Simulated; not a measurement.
# C5H11O2 at 7 levels of theory: results, times and hardware

C5H11O2 (SMILES COC(=[OH+])C(C)C) has 18 atoms, and is taken here with a charge of +1 and with spin multiplicity 1. A run at the B2PLYP/def2-TZVPP level needed 14 s, on 4 threads of an Arm Neoverse V2. Every run below took under a minute.

Neighbour distances: C–O 1.26 to 1.46 Å, C–C 1.48 to 1.53 Å, O–H 0.97 Å, C–H 1.08 to 1.09 Å. Single points, computed with an electronic-structure code. Settings: def2-TZVPP. Each one ran with 4 threads of an Arm Neoverse V2.

| Method | Energy (hartree) | Wall time | Notes |
| --- | --- | --- | --- |
| LDA | −344.55968 | 2.6 s |  |
| PBE-D4 | −347.06887 | 4.2 s |  |
| r²SCAN-D4 | −347.29775 | 7.9 s |  |
| B3LYP-D4 | −347.51562 | 5.3 s |  |
| PBE0-D4 | −347.09772 | 5.3 s |  |
| ωB97M-V | −347.33721 | 16 s |  |
| B2PLYP | −347.20367 | 14 s | 7 frozen orbitals |

At the same numerical settings on the same kind of machine, r²SCAN-D4 took about 1.9 times as long as PBE-D4, ωB97M-V about 3.8 times and B2PLYP about 3.3 times.

The B2PLYP run was launched with `dft run input.yaml --threads 4 --pin off --max-ram 10240MiB --backend cpu --events-out ev --progress --plain --runs-dir out`.

Times are wall-clock times, each measured once on a host shared with other jobs, which makes it rough. The times of the program are those of a development build of December 2026. Unless noted, its times include a search for a lower state from other starts. The results hold for the settings shown, and need not be converged.
